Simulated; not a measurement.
# The cost of calculations on BeSiAs2

The system is a crystal of composition BeSiAs2. A relaxation of cell and atoms at the r²SCAN+rVV10 level (8 atoms, 6×4×4 k mesh) needed 69 s, on 4 threads of an Arm Neoverse V2. Every run below took under five minutes.

Starting cell: 8 atoms, space group Pmc2_1, edges of 3.743, 6.468 and 6.179 Å, angles of 90°, 18.70 Å³ per atom. Relaxation of cell and atoms, run with an electronic-structure code. Further output: fields on a grid. Settings: plane waves to 500 eV with PAW; a 6×4×4 k mesh; no spin polarisation. r²SCAN+rVV10 took 69 s on 4 threads of an Arm Neoverse V2. Result: relaxed volume 18.77 Å³/atom, gap 0.85 eV.

Starting cell: 8 atoms, space group P1, edges of 3.824, 6.408 and 6.139 Å, angles of 89.7°, 89.8° and 91.9°, 18.79 Å³ per atom. Relaxation of cell and atoms, computed with an electronic-structure code. Settings: plane waves to 420 eV with PAW; a 6×4×4 k mesh; no spin polarisation. PBEsol took 42 s on 4 threads of an Arm Neoverse V2. Result: relaxed volume 18.70 Å³/atom, gap 0.47 eV.

The r²SCAN+rVV10 run was launched with `dft run input.yaml --threads 4 --pin off --max-ram 4608MiB --backend cpu --events-out ev --progress --plain --runs-dir out`.

Times are wall-clock times, each measured once on a shared host, where other jobs can slow it. The program was a development build of December 2026, and later builds may differ in speed. Gaps are read on the k mesh, which can miss the band edges. The results hold for the settings shown, and need not be converged.
